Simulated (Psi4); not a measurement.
C2H4P: results and run times by method

C2H4P has 7 atoms, and is taken here with a charge of +2 and with spin multiplicity 2. A run at the MP2/aug-cc-pVDZ level (109 basis functions) took 12 s in Psi4, on 1 thread of an Intel Xeon 6975P-C (Granite Rapids). Every run below took under five minutes.

Neighbour distances: C–P 1.78 Å, C–C 1.33 Å, P–H 1.38 Å, C–H 1.07 Å. Single points, computed with Psi4 1.11. Settings: aug-cc-pVDZ (109 functions); unrestricted.

Method   Energy (hartree)  Correlation energy (hartree)  Wall time  Hardware                                             Notes
M06-L    −418.96070        –                             2.4 min    1 thread, Intel Xeon Platinum 8259CL (Cascade Lake)  also forces
HF       −417.84356        –                             15 s       1 thread, Intel Xeon 6975P-C (Granite Rapids)        also forces
BHLYP    −418.89829        –                             1.7 min    1 thread, Intel Xeon Platinum 8259CL (Cascade Lake)  also forces
PBE0     −418.73875        –                             2.0 min    1 thread, Intel Xeon Platinum 8259CL (Cascade Lake)  also forces
ωB97M-V  −418.89923        –                             3.2 min    1 thread, Intel Xeon 6975P-C (Granite Rapids)
B2PLYP   −418.73266        –                             42 s       1 thread, Intel Xeon 6975P-C (Granite Rapids)        7 frozen orbitals; density fitting for correlation
MP2      −418.19450        −0.35094                      12 s       1 thread, Intel Xeon 6975P-C (Granite Rapids)        7 frozen orbitals

At the same numerical settings on the same kind of machine, PBE0 took about 0.81 times as long as M06-L. A ratio under one can come from fewer iterations or a quieter host. No ratio to M06-L is drawn for ωB97M-V, B2PLYP or MP2, since the runs differ in hardware and settings.

The MP2 run was launched with:
    psi4 --qcschema c2h4p.json -n 1 --memory 1600MB

Times are wall-clock times, each measured once on a shared host, where other jobs can slow it. Results belong to these settings; their convergence is not shown here.
